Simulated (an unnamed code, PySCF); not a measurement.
# Timings for MoHSF5: PBE, CCSD(T) and more

MoHSF5 has 8 atoms, and is taken here as neutral and with spin multiplicity 1. A run at the CCSD(T)/def2-SVP level (124 basis functions) finished in 21 s in the unnamed code, on 4 threads of an Intel Xeon Platinum 8488C (Sapphire Rapids), building on an earlier run.

Neighbour distances: Mo–S 2.37 Å, Mo–F 1.83 to 1.85 Å, S–H 1.35 Å. Single points, computed with the unnamed code. Settings: no search from other starts. Hardware for each run: 4 threads of an Intel Xeon Platinum 8488C (Sapphire Rapids).

| Method | Basis | Energy (hartree) | Correlation energy (hartree) | HOMO–LUMO gap (eV) | Dipole (D) | Wall time | Notes |
| --- | --- | --- | --- | --- | --- | --- | --- |
| PBE-D4 | def2-TZVP (238 functions) | −966.09032 | – | 1.99 | – | 1.6 s | core potential; started from an earlier run |
| r²SCAN-D4 | def2-TZVP (238 functions) | −966.49509 | – | 2.21 | 2.11 | 3.5 s | core potential; started from an earlier run; also forces |
| HF | STO-3G (62 functions) | −4820.02906 | – | 9.85 | – | 0.40 s |  |
| CAM-B3LYP-D4 | def2-TZVP (238 functions) | −966.49814 | – | 5.96 | – | 3.4 s | core potential; started from an earlier run |
| PBE0-D4 | def2-TZVP (238 functions) | −966.01807 | – | 3.79 | – | 2.9 s | core potential; started from an earlier run |
| ωB97X-V | def2-TZVP (238 functions) | −966.35210 | – | 7.88 | – | 7.0 s | core potential; started from an earlier run |
| PBE-QIDH | def2-TZVP (238 functions) | −965.75981 | – | – | – | 5.0 s | 10 frozen orbitals; core potential; started from an earlier run |
| MP2 | def2-TZVP (238 functions) | −965.11293 | −1.98297 | – | – | 10 s | 10 frozen orbitals; core potential; started from an earlier run |
| RPA@PBE | def2-TZVP (238 functions) | −965.86693 | −2.89140 | – | – | 4.9 s | 10 frozen orbitals; core potential; started from an earlier run |
| CCSD(T) | def2-SVP (124 functions) | −963.88480 | −1.55815 | – | – | 21 s | 10 frozen orbitals; core potential; started from an earlier run |

No ratio to PBE-D4/def2-TZVP is drawn for the higher levels, because of different settings or a start from an earlier run.

Another geometry was used too. Neighbour distances: Mo–S 2.34 Å, Mo–F 1.82 to 1.84 Å, S–H 1.34 Å. Single points, computed with PySCF 2.14.0. Settings: density fitting; core potential. Each one ran with 2 threads of an AMD EPYC 7R43 (Zen 3).

| Method | Basis | Energy (hartree) | Correlation energy (hartree) | HOMO–LUMO gap (eV) | Dipole (D) | Notes |
| --- | --- | --- | --- | --- | --- | --- |
| PBE-D4 | def2-TZVPP (267 functions) | −966.10153 | – | 2.27 | 1.87 |  |
| r²SCAN-D4 | def2-TZVPP (267 functions) | −966.50908 | – | 2.50 | 2.00 |  |
| B3LYP-D4 | def2-TZVPP (267 functions) | −966.71452 | – | 3.64 | 2.26 |  |
| PBE-QIDH | def2-TZVPP (267 functions) | −965.80826 | – | – | – | 10 frozen orbitals |
| MP2 | def2-TZVPP (267 functions) | −965.20938 | −2.05532 | – | – | 10 frozen orbitals |
| CCSD(T) | def2-SVP (124 functions) | −963.88393 | −1.55453 | – | – | 10 frozen orbitals |

The CCSD(T)/def2-SVP (unnamed code) run was launched with `dft run in.yaml --threads 4 --pin off --events-out ev --progress --plain --max-ram 4787MiB`.

Times are wall-clock times, each measured once on a host shared with other jobs, which makes it rough. The unnamed code was a development build of December 2026, and later builds may differ in speed. The results hold for the settings shown, and need not be converged.
